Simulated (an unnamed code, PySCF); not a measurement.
# What BLYP and PBE0 cost for C2H8ClGeN

C2H8ClGeN (SMILES C[N](C)[GeH2][Cl]) has 13 atoms, and is taken here as neutral and with spin multiplicity 1. A TDDFT calculation at the PBE0/def2-SVPD level (189 basis functions) took 39 s in PySCF, on 1 thread of an Intel Xeon Platinum 8259CL (Cascade Lake).

Neighbour distances include: Ge–Cl 2.12 Å, Ge–N 1.82 Å, C–N 1.45 Å, Ge–H 1.51 Å. TDDFT calculations with polarisability, computed with PySCF 2.14.0 (with in-house routines). Settings: density fitting. Each run used 1 thread of an Intel Xeon Platinum 8259CL (Cascade Lake).
- BLYP (ANO-RCC-VDZP, 127 functions; 1 singlet): 78 s; lowest singlet excitation 4.61 eV, HOMO–LUMO gap 4.52 eV
- PBE0 (def2-SVPD, 189 functions; 6 singlets and 2 triplets; also fields on a grid): 39 s; lowest singlet excitation 5.73 eV, HOMO–LUMO gap 6.76 eV

No cost ratio is given, since the runs differ in settings.

Another geometry was used too. Neighbour distances include: Ge–Cl 2.09 Å, Ge–N 1.83 Å, C–N 1.45 Å, Ge–H 1.51 to 1.53 Å. Single point, computed with the unnamed code. Settings: def2-SVP (132 functions); no search from other starts. r²SCAN-D4 result: energy −2672.39091 hartree.

The r²SCAN-D4/def2-SVP run was launched with `dft run input.yaml --threads 4 --pin off --max-ram 7830MiB --events-out events.jsonl --progress --plain --runs-dir runs`.

Each time is the wall time of a single run on a shared host, where other jobs can slow it. The unnamed code was a development build of December 2026. Results belong to these settings; their convergence is not shown here.
